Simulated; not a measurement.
# CH6SeSn: results and run times by method

CH6SeSn (SMILES [CH3][SnH2][SeH]) has 9 atoms, and is taken here as neutral and with spin multiplicity 1. A run at the CCSD(T)/def2-SVP level (102 basis functions) finished in 63 s, on 1 thread of an Arm Neoverse V1. Every run below took under five minutes.

Neighbour distances include: Sn–Se 2.54 Å, Sn–C 2.14 Å, Sn–H 1.71 Å, Se–H 1.47 Å. Single points, computed with an electronic-structure code. Settings: def2-SVP (102 functions); core potential. Each one ran with 1 thread of an Arm Neoverse V1.

| Method | Energy (hartree) | Correlation energy (hartree) | HOMO–LUMO gap (eV) | Wall time | Notes |
| --- | --- | --- | --- | --- | --- |
| BLYP | −2657.18309 | – | 4.33 | 9.9 s |  |
| PBE | −2656.81364 | – | 4.43 | 11 s |  |
| r²SCAN | −2657.29440 | – | 4.95 | 22 s |  |
| HF | −2654.23512 | – | 12.25 | 5.7 s |  |
| PBE0 | −2656.91770 | – | 6.46 | 12 s |  |
| MP2 | −2654.73828 | −0.50316 | – | 6.9 s | 14 frozen orbitals |
| CCSD(T) | −2654.79269 | −0.55757 | – | 63 s | 14 frozen orbitals |

At the same numerical settings on the same kind of machine, r²SCAN took about 2.1 times as long as PBE, PBE0 about 1.1 times and MP2 about 0.64 times. A ratio under one can come from fewer iterations or a quieter host. No ratio to PBE is drawn for CCSD(T), since the runs differ in settings. MP2 gives 90 % of the correlation energy of CCSD(T).

The CCSD(T) run was launched with `dft run job.yaml --threads 1 --pin off --max-ram 2610MiB --events-out events.jsonl --progress --plain --runs-dir runs`.

Each time is the wall time of a single run on a host shared with other jobs, which makes it rough. The program was a development build of December 2026, and later builds may differ in speed. Unless noted, its times include a search for a lower state from other starts. The results hold for the settings shown, and need not be converged.
